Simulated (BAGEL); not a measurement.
# C3H3O at 3 levels of theory: results, times and hardware

C3H3O has 7 atoms, and is taken here with a charge of +1 and with spin multiplicity 1. A run at the B3LYP/def2-SVPD level (107 basis functions) finished in 9.3 s in BAGEL, on 1 thread of an Arm Neoverse V1. Every run below took under a minute.

Neighbour distances: C–O 1.35 Å, C–C 1.20 to 1.46 Å, C–H 1.06 to 1.11 Å. Single points, computed with BAGEL 1.2.2. Settings: def2-SVPD (107 functions); density fitting with qzvpp-jkfit. Hardware for each run: 1 thread of an Arm Neoverse V1.

| Method | Energy (hartree) | HOMO–LUMO gap (eV) | Wall time |
| --- | --- | --- | --- |
| HF | −189.48564 | 7.03 | 1.3 s |
| B3LYP | −190.64637 | 1.92 | 9.3 s |
| PBE0 | −190.41439 | 2.32 | 14 s |

No ratio to HF is drawn for B3LYP or PBE0, because of a very short run.

The B3LYP run was launched with `BAGEL_NUM_THREADS=1 BAGEL dft.json > dft.out`.

Each time is the wall time of a single run on a host shared with other jobs, which makes it rough. Results belong to these settings; their convergence is not shown here.
